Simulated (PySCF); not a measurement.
# What KT2 and PBE0 cost for C2H7Al2Cl3

C2H7Al2Cl3 (SMILES C[CH2][Al-]1([Cl])[Cl+][AlH2-][Cl+]1) has 14 atoms, and is taken here as neutral and with spin multiplicity 1. A TDDFT calculation at the PBE0/def2-SVPD level (225 basis functions) took 37 s in PySCF, on 1 thread of an Arm Neoverse V1. Every run below took under a minute.

Neighbour distances include: Al–Cl 2.03 to 2.27 Å, Al–C 2.00 Å, C–C 1.54 Å, Al–H 1.54 Å. TDDFT calculations with polarisability, computed with PySCF 2.14.0 (with in-house routines). Settings: density fitting. Each run used 1 thread of an Arm Neoverse V1.
- KT2 (pcSseg-0, 97 functions; 3 singlets): 14 s; lowest singlet excitation 5.88 eV, HOMO–LUMO gap 5.80 eV
- PBE0 (def2-SVPD, 225 functions; 6 singlets and 2 triplets): 37 s; lowest singlet excitation 6.37 eV, HOMO–LUMO gap 7.53 eV

No ratio is drawn from the two times, since the runs differ in settings.

Times are wall-clock times, each measured once on a shared host, where other jobs can slow it. Results belong to these settings; their convergence is not shown here.
